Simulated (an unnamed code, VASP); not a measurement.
# What PBE and r²SCAN cost for NiZn

The system is a crystal of composition NiZn. A relaxation of cell and atoms at the r²SCAN level (4 atoms, 6×6×6 k mesh) needed 5.7 min in VASP, with 1 MPI rank on an Intel Xeon.

Starting cell: 4 atoms, space group Fd-3m, edges of 4.162 Å, angles of 60°, 12.75 Å³ per atom. Relaxation of cell and atoms, run with VASP 6.6.1. Settings: plane waves to 660 eV with PAW (Ni, Zn); a 6×6×6 k mesh; no spin polarisation. r²SCAN took 5.7 min with 1 MPI rank on an Intel Xeon. Result: relaxed volume 11.73 Å³/atom, no gap.

The time of r²SCAN includes a first relaxation with PBE, which took 55 s.

Starting cell: 4 atoms, space group Fd-3m, edges of 4.097 Å, angles of 60°, 12.16 Å³ per atom. Relaxation of cell and atoms, run with the unnamed code. Settings: plane waves to 420 eV with PAW; a 10×10×10 k mesh; no spin polarisation; PBE. Result: relaxed volume 12.19 Å³/atom, no gap.

Each step of the r²SCAN run was launched with `mpirun -np 1 vasp_std > vasp.out`.

Each time is the wall time of a single run on a shared host, where other jobs can slow it. The results hold for the settings shown, and need not be converged.
